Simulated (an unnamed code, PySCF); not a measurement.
# C4H6BCl2N at 3 levels of theory: results, times and hardware

C4H6BCl2N (SMILES C=CC(=N)CB(Cl)Cl) has 14 atoms, and is taken here as neutral and with spin multiplicity 1.

Neighbour distances include: B–Cl 1.72 Å, C–N 1.26 Å, C–C 1.33 to 1.53 Å, B–C 1.59 Å. Single points, run with the unnamed code. Hardware for each run: 4 threads of an Arm Neoverse V1.
- r²SCAN-D4 (def2-SVP, 150 functions; no search from other starts): 2.2 s; energy −1155.43688 hartree
- HF (STO-3G, 54 functions): 0.24 s; energy −1140.39933 hartree

No cost ratio is given, since the runs differ in settings.

Another geometry was used too. Neighbour distances include: B–Cl 1.72 Å, C–N 1.26 Å, C–C 1.33 to 1.51 Å, B–C 1.59 Å. NMR calculation with field gradients, run with PySCF 2.14.0 (with in-house routines). Settings: pcSseg-1 (180 functions); density fitting; PBE0. Result: mean C shielding 62.7 ppm, mean H shielding 26.04 ppm, HOMO–LUMO gap 6.18 eV.

The r²SCAN-D4/def2-SVP run was launched with `dft run input.yaml --threads 4 --pin off --max-ram 7830MiB --events-out events.jsonl --progress --plain --runs-dir runs`.

Times are wall-clock times, each measured once on a host shared with other jobs, which makes it rough. The times of the unnamed code are those of a development build of December 2026. Unless noted, its times include a search for a lower state from other starts. Results belong to these settings; their convergence is not shown here.
